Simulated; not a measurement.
# The cost of calculations on C4H9FSi

C4H9FSi (SMILES C=CC[SiH](C)F) has 15 atoms, and is taken here as neutral and with spin multiplicity 3, which need not be its ground state. A run at the PBE0/def2-SVPD level (199 basis functions) took 4.8 s, on 4 threads of an Arm Neoverse V2.

Neighbour distances include: Si–F 1.65 Å, Si–C 1.87 to 1.90 Å, C–C 1.35 to 1.50 Å, Si–H 1.50 Å. Single point, computed with an electronic-structure code. Settings: def2-SVPD (199 functions); unrestricted. PBE0 took 4.8 s on 4 threads of an Arm Neoverse V2. Result: energy −546.40643 hartree.

Another geometry was used too. Neighbour distances include: Si–F 1.62 Å, Si–C 1.89 to 1.91 Å, C–C 1.32 to 1.49 Å, Si–H 1.46 Å. Single point, run with an electronic-structure code. Settings: def2-SVP (133 functions); unrestricted; no search from other starts. r²SCAN-D4 took 2.8 s on 4 threads of an Arm Neoverse V2. Result: energy −546.62341 hartree.

The PBE0/def2-SVPD run was launched with `dft run input.yaml --threads 4 --pin off --max-ram 7830MiB --events-out events.jsonl --progress --plain --runs-dir runs`.

Times are wall-clock times, each measured once on a host shared with other jobs, which makes it rough. The times of the program are those of a development build of December 2026. Unless noted, its times include a search for a lower state from other starts. The results hold for the settings shown, and need not be converged.
